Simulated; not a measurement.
# The cost of calculations on Cu5Te

Cu5Te has 6 atoms, and is taken here as neutral and with spin multiplicity 2. A run at the MP2/def2-TZVP level (275 basis functions) took 48 s, on 4 threads of an Arm Neoverse V1, building on an earlier run. Every run below took under a minute.

Neighbour distances: Cu–Te 2.55 Å, Cu–Cu 2.34 to 2.51 Å. Single points, computed with an electronic-structure code. Settings: unrestricted; no search from other starts; core potential; started from an earlier run. Each one ran with 4 threads of an Arm Neoverse V1.
- PBE-D4 (def2-SVP, 181 functions; also forces): 11 s; energy −8468.39342 hartree, dipole 2.64 D
- B97M-V (def2-SVP, 181 functions): 43 s; energy −8467.91595 hartree
- r²SCAN-D4 (def2-SVP, 181 functions): 27 s; energy −8469.66832 hartree
- HF (def2-SVP, 181 functions): 15 s; energy −8460.60217 hartree
- PBE0-D4 (def2-SVP, 181 functions): 23 s; energy −8468.40313 hartree
- MP2 (def2-TZVP, 275 functions; 49 frozen orbitals): 48 s; energy −8464.43129 hartree, correlation energy −2.68090 hartree

No ratio to PBE-D4/def2-SVP is drawn for the higher levels, since the runs differ in settings.

The MP2/def2-TZVP run was launched with `dft run in.yaml --threads 4 --pin off --events-out ev --progress --plain --max-ram 4787MiB`.

Each time is the wall time of a single run on a shared host, where other jobs can slow it. The times of the program are those of a development build of December 2026. The results hold for the settings shown, and need not be converged.
